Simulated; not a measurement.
# What PBE and CCSDT(Q) cost for AsPH4

AsPH4 has 6 atoms, and is taken here as neutral and with spin multiplicity 3, which need not be its ground state. A run at the CCSDT(Q)/cc-pVDZ level (65 basis functions) finished in 3.3 min, on 1 thread of an Intel Xeon at 2.5 GHz.

Neighbour distances: As–P 2.34 Å, As–H 1.52 Å, P–H 1.42 Å. Single points, computed with an electronic-structure code. Settings: cc-pVDZ (65 functions); unrestricted. Hardware for each run: 1 thread of an Intel Xeon at 2.5 GHz.

| Method | Energy (hartree) | Correlation energy (hartree) | Dipole (D) | Wall time | Notes |
| --- | --- | --- | --- | --- | --- |
| LDA | −2574.83561 | – | – | 10 s |  |
| PBE | −2578.93167 | – | – | 17 s |  |
| r²SCAN | −2579.39614 | – | 0.42 | 39 s | also forces |
| HF | −2577.07314 | – | – | 9.0 s |  |
| B3LYP | −2579.49513 | – | – | 9.5 s |  |
| PBE0 | −2579.02990 | – | 0.41 | 13 s | also forces |
| ωB97M-V | −2579.26051 | – | 0.30 | 37 s | also forces |
| B2PLYP | −2578.86229 | – | – | 11 s | 19 frozen orbitals |
| RPA@PBE | −2577.49081 | −0.45025 | – | 29 s | 19 frozen orbitals |
| CCSD(T) | −2577.35425 | −0.28111 | – | 48 s | 19 frozen orbitals; also forces |
| CCSDT(Q) | −2577.35612 | −0.28297 | – | 3.3 min | 19 frozen orbitals |

No ratio to PBE is drawn for the higher levels, because of different settings or searches for a lower state. CCSDT(Q) lies 1.87 millihartree below CCSD(T). A busy host probably lengthened the runs of LDA, HF and RPA@PBE.

The CCSDT(Q) run was launched with `dft run in.yaml --threads 1 --pin off --events-out ev --progress --plain --max-ram 2393MiB`.

Times are wall-clock times, each measured once on a shared host, where other jobs can slow it. The program was a development build of December 2026, and later builds may differ in speed. Unless noted, its times include a search for a lower state from other starts. Results belong to these settings; their convergence is not shown here.
